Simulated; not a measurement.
# What r²SCAN and CCSD(T) cost for CAlNSe

CAlNSe (SMILES [Al][N]=C=[Se]) has 4 atoms, and is taken here as neutral and with spin multiplicity 1. A run at the CCSD(T)/def2-TZVPP level (152 basis functions) finished in 20 s, on 1 thread of an Arm Neoverse V1. Every run below took under a minute.

Neighbour distances: C–Se 1.68 Å, Al–N 1.81 Å, C–N 1.20 Å. Single points, computed with an electronic-structure code. Each run used 1 thread of an Arm Neoverse V1.

| Method | Basis | Energy (hartree) | Wall time | Notes |
| --- | --- | --- | --- | --- |
| r²SCAN-D4 | def2-SVP (78 functions) | −2736.33637 | 1.9 s | no search from other starts |
| HF | STO-3G (37 functions) | −2703.72594 | 0.24 s |  |

No cost ratio is given, since the runs differ in settings.

Another geometry was used too. Neighbour distances: C–Se 1.72 Å, Al–N 1.84 Å, C–N 1.21 Å. Single point, computed with an electronic-structure code. Settings: def2-TZVPP (152 functions). CCSD(T) (16 frozen orbitals) took 20 s on 1 thread of an Arm Neoverse V1. Result: energy −2734.84493 hartree, correlation energy −0.69741 hartree.

The CCSD(T)/def2-TZVPP run was launched with `dft run input.yaml --threads 1 --pin off --max-ram 2610MiB --events-out events.jsonl --progress --plain --runs-dir runs`.

Times are wall-clock times, each measured once on a host shared with other jobs, which makes it rough. The program was a development build of December 2026, and later builds may differ in speed. Unless noted, its times include a search for a lower state from other starts. The results hold for the settings shown, and need not be converged.
